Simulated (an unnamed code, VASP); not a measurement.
# What PBE and r²SCAN cost for InGa

The system is a crystal of composition InGa. A relaxation of cell and atoms at the r²SCAN level (2 atoms, 6×6×6 k mesh) needed 33 min in VASP, with 1 MPI rank on an AMD EPYC (Zen 5).

Starting cell: 2 atoms, space group F-43m, edges of 4.273 Å, angles of 60°, 27.58 Å³ per atom. Relaxation of cell and atoms, run with VASP 6.6.1. Settings: plane waves to 550 eV with PAW (Ga_d, In_d); a 6×6×6 k mesh; no spin polarisation; symmetry off. r²SCAN took 33 min with 1 MPI rank on an AMD EPYC (Zen 5). Result: relaxed volume 30.00 Å³/atom, no gap.

The time of r²SCAN includes a first relaxation with PBE, which took 8.8 min.

Starting cell: 2 atoms, space group F-43m, edges of 4.164 Å, angles of 60°, 25.53 Å³ per atom. Relaxation of cell and atoms, computed with the unnamed code. Settings: plane waves to 420 eV with PAW; a 6×6×6 k mesh; no spin polarisation; PBE. Result: relaxed volume 32.10 Å³/atom, no gap.

Each step of the r²SCAN run was launched with `mpirun -np 1 vasp_std > vasp.out`.

Times are wall-clock times, each measured once on a host shared with other jobs, which makes it rough. The unnamed code was a development build of December 2026. Results belong to these settings; their convergence is not shown here.
